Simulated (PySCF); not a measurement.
# C3H6FP at 2 levels of theory: results, times and hardware

C3H6FP (SMILES FC1CPC1) has 11 atoms, and is taken here as neutral and with spin multiplicity 1. An NMR calculation at the PBE0/pcSseg-1 level (122 basis functions) needed 8.8 s in PySCF, on 1 thread of an Arm Neoverse V1.

Neighbour distances include: C–P 1.88 Å, C–F 1.38 Å, C–C 1.53 Å, P–H 1.41 Å. NMR calculation with field gradients, computed with PySCF 2.14.0 (with in-house routines). Settings: pcSseg-1 (122 functions); density fitting. PBE0 took 8.8 s on 1 thread of an Arm Neoverse V1. Result: mean C shielding 137.6 ppm, mean H shielding 28.78 ppm, HOMO–LUMO gap 7.59 eV.

Another geometry was used too. Neighbour distances include: C–P 1.88 to 1.89 Å, C–F 1.38 Å, C–C 1.53 Å, P–H 1.40 Å. Single point, run with PySCF 2.14.0. Settings: def2-SVPD (155 functions). CAM-B3LYP took 1.7 min on 1 thread of an Arm Neoverse N1. Result: energy −558.75365 hartree, HOMO–LUMO gap 9.41 eV, dipole 1.38 D.

The CAM-B3LYP/def2-SVPD run was launched with `OMP_NUM_THREADS=1 python calc.py`.

Times are wall-clock times, each measured once on a host shared with other jobs, which makes it rough. The results hold for the settings shown, and need not be converged.
